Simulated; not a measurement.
# Zn4H14Se4: results and run times by method

Zn4H14Se4 has 22 atoms, and is taken here with a charge of −1 and with spin multiplicity 2. A run at the PBE0-D4/def2-TZVP level (468 basis functions) took 15 s, on one NVIDIA H100 GPU and 2 threads of an AMD EPYC 7R13 (Zen 3). Every run below took under a minute.

Neighbour distances: Zn–Se 2.58 to 2.60 Å, Se–H 1.47 to 1.48 Å, Zn–H 1.55 to 1.59 Å. No bond of normal length joins Zn3H7Se and ZnH7Se3, which come within 2.62 Å. Single points, run with an electronic-structure code. Settings: def2-TZVP (468 functions); unrestricted; no search from other starts; density fitting. Each one ran with one NVIDIA H100 GPU and 2 threads of an AMD EPYC 7R13 (Zen 3).

| Method | Energy (hartree) | Wall time | Notes |
| --- | --- | --- | --- |
| PBE-D4 | −16729.65950 | 9.5 s | started from an earlier run |
| PBE0-D4 | −16730.03884 | 15 s |  |

No ratio is drawn from the two times, since the runs differ in settings. The highest filled level lies above zero in at least one run, where the extra charge is then held only by the finite basis.

The PBE0-D4 run was launched with `dft run in.yaml --threads 2 --pin off --events-out ev --progress --plain --max-ram 32768MiB --backend cuda --devices 0, --max-vram 18GiB`.

Each time is the wall time of a single run on a host shared with other jobs, which makes it rough. Other jobs may have used the GPU too. The program was a development build of December 2026, and later builds may differ in speed. The results hold for the settings shown, and need not be converged.
